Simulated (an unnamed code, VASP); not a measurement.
# The cost of calculations on Zr3

The system is a slab of composition Zr3. A run at the r²SCAN level (3 atoms, 12×12×1 k mesh) needed 12 s in the unnamed code, on 2 threads of an Intel Xeon Platinum 8488C (Sapphire Rapids).

Starting cell: 3 atoms, edges of 3.233, 3.233 and 20.169 Å, angles of 90°, 90° and 120°. Relaxation of the atoms, computed with VASP 6.6.1. Settings: plane waves to 520 eV with PAW (Zr_sv); a 12×12×1 k mesh; no spin polarisation; PBE. Result: no gap.

Another structure of this composition: 3 atoms, edges of 3.181, 3.181 and 25.223 Å, angles of 90°, 90° and 120°. Single point with forces and fields on a grid, computed with the unnamed code. Settings: plane waves to 500 eV with PAW (an earlier set); a 12×12×1 k mesh; no spin polarisation. r²SCAN took 12 s on 2 threads of an Intel Xeon Platinum 8488C (Sapphire Rapids). Result: no gap, largest force 0.342 eV/Å.

The r²SCAN run was launched with `dft run input.yaml --threads 2 --pin off --max-ram 5120MiB --backend cpu --events-out ev --progress --plain --runs-dir out`.

Times are wall-clock times, each measured once on a host shared with other jobs, which makes it rough. The unnamed code was a development build of December 2026, and later builds may differ in speed. The results hold for the settings shown, and need not be converged.
